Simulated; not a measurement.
# What PBEsol and HSE06 cost for Cs7VPb8Br24

The system is a supercell of composition Cs7VPb8Br24 with a charge of −1 per cell. A run at the HSE06 level (40 atoms, 1×1×1 shifted k mesh) took 56 s, on one NVIDIA GB300 GPU and 8 threads of an Arm Neoverse V2. Every run below took under five minutes.

Cell: 40 atoms, edges of 11.763 Å, angles of 90°, 40.69 Å³ per atom. Single point with forces, populations and analysis of states, run with an electronic-structure code. Settings: plane waves to 420 eV with PAW; a 1×1×1 shifted k mesh; spin-polarised; symmetry off. HSE06 took 56 s on one NVIDIA GB300 GPU and 8 threads of an Arm Neoverse V2. Result: largest force 0.274 eV/Å.

At one k point in this cell, the results of HSE06 may be off.

Starting cell: 40 atoms, edges of 11.763 Å, angles of 90°, 40.69 Å³ per atom. Its atoms' positions may differ from those above. Relaxation of the atoms, computed with an electronic-structure code. Further output: populations. Settings: plane waves to 420 eV with PAW; a 1×1×1 shifted k mesh; spin-polarised; symmetry off. PBEsol took 2.0 min on one NVIDIA GB300 GPU and 8 threads of an Arm Neoverse V2. Result: gap 0.64 eV, net moment 3.00 μB.

The HSE06 run was launched with `dft run in.yaml --threads 8 --pin off --max-ram 118750MiB --runs-dir r --events-out ev --progress --plain --backend cuda --devices 0,`.

Times are wall-clock times, each measured once on a host shared with other jobs, which makes it rough. Other jobs may have used the GPU too. The program was a development build of December 2026, and later builds may differ in speed. With spin, its times can include a search for a lower state. Gaps lie between the cell's highest filled and lowest empty level on the k mesh. Results belong to these settings; their convergence is not shown here.
